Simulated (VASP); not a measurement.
# Al12Si12 at 3 levels of theory: results, times and hardware

The system is an interface cell of composition Al12Si12. A run at the HSE06 level (24 atoms, 4×4×1 k mesh) finished in 24 min in VASP, on one NVIDIA H100 GPU and 4 MPI ranks on an AMD EPYC 7R13 (Zen 3).

Cell: 24 atoms, edges of 3.840, 3.840 and 29.064 Å, angles of 90°. Single points with forces and stress, computed with VASP 6.6.1. Settings: plane waves to 400 eV with PAW (Al, Si); no spin polarisation.

| Method | k mesh | Gap (eV) | Largest force (eV/Å) | Wall time | Hardware | Notes |
| --- | --- | --- | --- | --- | --- | --- |
| PBE | 4×4×1 | none | 0.165 | 9.5 min | 1 MPI rank, Intel Xeon Platinum 8481C (Sapphire Rapids) |  |
| PBEsol | 8×8×1 | none | 0.009 | 21 min | 1 MPI rank, Intel Xeon Platinum 8481C (Sapphire Rapids) | also fields on a grid |
| HSE06 | 4×4×1 | none | 0.212 | 24 min | 1 × NVIDIA H100 + 4 MPI ranks, AMD EPYC 7R13 (Zen 3) | PRECFOCK = Fast |

No ratio to PBE is drawn for HSE06, since the runs differ in hardware and settings. The time of HSE06 includes a first step with PBE, which took 1.7 min. A busy host probably lengthened the run of HSE06.

Each step of the HSE06 run was launched with `mpirun -np 4 vasp_std > vasp.out`.

Each time is the wall time of a single run on a shared host, where other jobs can slow it. Other jobs may have used the GPU too. The results hold for the settings shown, and need not be converged.
